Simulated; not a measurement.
# What HF and r²SCAN cost for C4H10Al

C4H10Al (SMILES C[CH+][CH](C)[AlH2]) has 15 atoms, and is taken here with a charge of +1 and with spin multiplicity 1. A run at the r²SCAN-D4/def2-SVP level (124 basis functions) took 2.1 s, on 2 threads of an Arm Neoverse V2. Every run below took under ten seconds.

Neighbour distances: Al–C 2.30 Å, C–C 1.36 to 1.51 Å, Al–H 1.52 Å, C–H 1.09 to 1.10 Å. Single points, computed with an electronic-structure code. Hardware for each run: 2 threads of an Arm Neoverse V2.

| Method | Basis | Energy (hartree) | Wall time | Notes |
| --- | --- | --- | --- | --- |
| r²SCAN-D4 | def2-SVP (124 functions) | −400.24833 | 2.1 s | no search from other starts |
| HF | STO-3G (39 functions) | −394.25052 | 0.16 s |  |

No ratio is drawn from the two times, since the runs differ in settings.

The r²SCAN-D4/def2-SVP run was launched with `dft run input.yaml --threads 2 --pin off --max-ram 4350MiB --events-out events.jsonl --progress --plain --runs-dir runs`.

Each time is the wall time of a single run on a host shared with other jobs, which makes it rough. The times of the program are those of a development build of December 2026. Unless noted, its times include a search for a lower state from other starts. The results hold for the settings shown, and need not be converged.
